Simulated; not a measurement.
# Timings for SnSi2HF: HF and r²SCAN

SnSi2HF (SMILES F[Si]1=[Si]=[SnH]1) has 5 atoms, and is taken here as neutral and with spin multiplicity 1. A run at the r²SCAN-D4/def2-SVP level (81 basis functions) finished in 1.6 s, on 2 threads of an Intel Xeon Platinum 8259CL (Cascade Lake). Every run below took under ten seconds.

Neighbour distances: Sn–Si 2.75 to 2.80 Å, Si–Si 2.19 Å, Si–F 1.63 Å, Sn–H 1.95 Å. Single points, run with an electronic-structure code. Each one ran with 2 threads of an Intel Xeon Platinum 8259CL (Cascade Lake).
- r²SCAN-D4 (def2-SVP, 81 functions; no search from other starts; core potential): 1.6 s; energy −893.42539 hartree, HOMO–LUMO gap 2.44 eV
- HF (STO-3G, 51 functions): 0.70 s; energy −6632.91952 hartree

No ratio is drawn from the two times, since the runs differ in settings.

The r²SCAN-D4/def2-SVP run was launched with `dft run input.yaml --threads 2 --pin off --max-ram 4350MiB --events-out events.jsonl --progress --plain --runs-dir runs`.

Each time is the wall time of a single run on a shared host, where other jobs can slow it. The times of the program are those of a development build of December 2026. Unless noted, its times include a search for a lower state from other starts. Results belong to these settings; their convergence is not shown here.
